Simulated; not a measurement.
# CH5Si2: results and run times by method

CH5Si2 has 8 atoms, and is taken here with a charge of +1 and with spin multiplicity 1. A run at the CCSD(T)/def2-TZVPP level (185 basis functions) took 32 s, on 2 threads of an Arm Neoverse V1. Every run below took under a minute.

Neighbour distances: Si–Si 2.17 Å, Si–C 1.84 Å, Si–H 1.68 to 1.71 Å, C–H 1.09 Å. Single points, computed with an electronic-structure code. Settings: def2-TZVPP (185 functions). Each run used 2 threads of an Arm Neoverse V1.

| Method | Energy (hartree) | Correlation energy (hartree) | HOMO–LUMO gap (eV) | Wall time | Notes |
| --- | --- | --- | --- | --- | --- |
| PBE-D4 | −619.44571 | – | – | 2.5 s |  |
| r²SCAN-D4 | −619.71186 | – | – | 5.5 s |  |
| B3LYP-D4 | −619.84343 | – | – | 3.0 s |  |
| PBE0-D4 | −619.50141 | – | 5.76 | 3.7 s |  |
| ωB97M-V | −619.72168 | – | – | 10 s |  |
| CCSD(T) | −618.80221 | −0.45985 | – | 32 s | 11 frozen orbitals |

At the same numerical settings on the same kind of machine, r²SCAN-D4 took about 2.2 times as long as PBE-D4, ωB97M-V about 4.0 times and CCSD(T) about 13 times.

The CCSD(T) run was launched with `dft run in.yaml --threads 2 --pin off --events-out ev --progress --plain --max-ram 4352MiB`.

Each time is the wall time of a single run on a host shared with other jobs, which makes it rough. The times of the program are those of a development build of December 2026. Unless noted, its times include a search for a lower state from other starts. The results hold for the settings shown, and need not be converged.
